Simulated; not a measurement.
What PBE and CCSD(T) cost for LiSnH3S

LiSnH3S has 6 atoms, and is taken here as neutral and with spin multiplicity 1. A run at the CCSD(T)/def2-TZVPP level (153 basis functions) needed 19 s, on 2 threads of an AMD EPYC 9R14 (Zen 4).

Neighbour distances include: Sn–S 2.34 Å, Li–Sn 2.77 Å, Li–S 2.20 Å, Sn–H 1.91 Å. No bond of normal length joins LiSnHS and H2, which come within 2.01 Å. Single points, computed with an electronic-structure code. Settings: def2-TZVPP (153 functions); core potential. Each one ran with 2 threads of an AMD EPYC 9R14 (Zen 4).

Method     Energy (hartree)  Correlation energy (hartree)  HOMO–LUMO gap (eV)  Wall time  Notes
PBE-D4     −621.68937        –                             –                   1.1 s
r²SCAN-D4  −621.93410        –                             –                   2.4 s
B3LYP-D4   −622.00141        –                             –                   1.5 s
PBE0-D4    −621.73206        –                             4.07                1.6 s
ωB97M-V    −621.79421        –                             –                   4.6 s
CCSD(T)    −620.74853        −0.60777                      –                   19 s       9 frozen orbitals

On like hardware and at like settings, r²SCAN-D4 took about 2.2 times as long as PBE-D4, ωB97M-V about 4.1 times and CCSD(T) about 17 times.

The CCSD(T) run was launched with:
    dft run in.yaml --threads 2 --pin off --events-out ev --progress --plain --max-ram 4352MiB

Times are wall-clock times, each measured once on a shared host, where other jobs can slow it. The times of the program are those of a development build of December 2026. Unless noted, its times include a search for a lower state from other starts. Results belong to these settings; their convergence is not shown here.
